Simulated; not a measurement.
# CH4AlLiO at 6 levels of theory: results, times and hardware

CH4AlLiO has 8 atoms, and is taken here as neutral and with spin multiplicity 1. A run at the CCSD(T)/def2-TZVPP level (179 basis functions) needed 22 s, on 2 threads of an Intel Xeon Platinum 8375C (Ice Lake).

Neighbour distances include: Al–O 1.84 Å, Li–Al 2.45 Å, C–O 1.41 Å, Li–O 1.78 Å. Single points, computed with an electronic-structure code. Settings: def2-TZVPP (179 functions). Hardware for each run: 2 threads of an Intel Xeon Platinum 8375C (Ice Lake).

| Method | Energy (hartree) | Correlation energy (hartree) | HOMO–LUMO gap (eV) | Wall time | Notes |
| --- | --- | --- | --- | --- | --- |
| PBE-D4 | −365.47333 | – | – | 1.7 s |  |
| r²SCAN-D4 | −365.67069 | – | – | 3.1 s |  |
| B3LYP-D4 | −365.81350 | – | – | 1.9 s |  |
| PBE0-D4 | −365.50503 | – | 3.53 | 2.1 s |  |
| ωB97M-V | −365.69483 | – | – | 7.0 s |  |
| CCSD(T) | −365.09841 | −0.59000 | – | 22 s | 7 frozen orbitals |

At the same numerical settings on the same kind of machine, r²SCAN-D4 took about 1.8 times as long as PBE-D4, ωB97M-V about 4.1 times and CCSD(T) about 13 times.

The CCSD(T) run was launched with `dft run in.yaml --threads 2 --pin off --events-out ev --progress --plain --max-ram 4352MiB`.

Times are wall-clock times, each measured once on a shared host, where other jobs can slow it. The program was a development build of December 2026, and later builds may differ in speed. Unless noted, its times include a search for a lower state from other starts. The results hold for the settings shown, and need not be converged.
